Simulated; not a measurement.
# CH6BFS: results and run times by method

CH6BFS has 10 atoms, and is taken here as neutral and with spin multiplicity 1. A geometry optimisation at the B3LYP/def2-SVP level (90 basis functions) needed 24 s, on 2 threads of an Arm Neoverse V2.

Neighbour distances at the start include: B–S 1.86 Å, B–C 1.56 Å, S–H 1.36 Å, F–H 0.93 Å. No bond of normal length joins CH5BS and HF, which come within 2.48 Å. Geometry optimisation, computed with an electronic-structure code. Settings: def2-SVP (90 functions). B3LYP took 24 s on 2 threads of an Arm Neoverse V2. Result: energy −564.40128 hartree, dipole 2.17 D.

Neighbour distances at the start include: B–S 1.87 Å, B–C 1.56 Å, S–H 1.36 Å, F–H 0.94 Å. No bond of normal length joins CH5BS and HF, which come within 2.47 Å. Geometry optimisation, run with an electronic-structure code. Settings: 6-31G* (76 functions). PBE took 17 s on 1 thread of an Arm Neoverse V2. Result: energy −564.21352 hartree, dipole 1.49 D.

The B3LYP/def2-SVP run was launched with `dft run input.yaml --threads 2 --pin off --max-ram 3072MiB --backend cpu --events-out ev --progress --plain --runs-dir out`.

Times are wall-clock times, each measured once on a host shared with other jobs, which makes it rough. The program was a development build of December 2026, and later builds may differ in speed. Unless noted, its times include a search for a lower state from other starts. The results hold for the settings shown, and need not be converged.
